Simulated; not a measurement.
# YPt2: results and run times by method

The system is a crystal of composition YPt2. A run at the r²SCAN level (6 atoms, 8×8×8 k mesh) took 32 s, on 1 thread of an Intel Xeon 6975P-C (Granite Rapids). Every run below took under a minute.

Starting cell: 6 atoms, space group Imma, edges of 5.429 Å, angles of 133.2°, 101.8° and 96.4°, 17.81 Å³ per atom. Relaxation of cell and atoms, run with an electronic-structure code. Settings: plane waves to 420 eV with PAW; a 5×5×5 k mesh; no spin polarisation. PBE took 35 s on 1 thread of an Intel Xeon 6975P-C (Granite Rapids). Result: relaxed volume 20.30 Å³/atom, no gap.

Another cell: 6 atoms, space group Imma, edges of 5.818 Å, angles of 137.7°, 105.3° and 89.8°, 20.35 Å³ per atom. Single point with forces and stress, run with an electronic-structure code. Settings: plane waves to 500 eV with PAW; an 8×8×8 k mesh; no spin polarisation. r²SCAN took 32 s on 1 thread of an Intel Xeon 6975P-C (Granite Rapids). Result: no gap, pressure −2.5 GPa, largest force 0.038 eV/Å.

The r²SCAN run was launched with `dft run input.yaml --threads 1 --pin off --max-ram 2560MiB --backend cpu --events-out ev --progress --plain --runs-dir out`.

Each time is the wall time of a single run on a shared host, where other jobs can slow it. The times of the program are those of a development build of December 2026. Results belong to these settings; their convergence is not shown here.
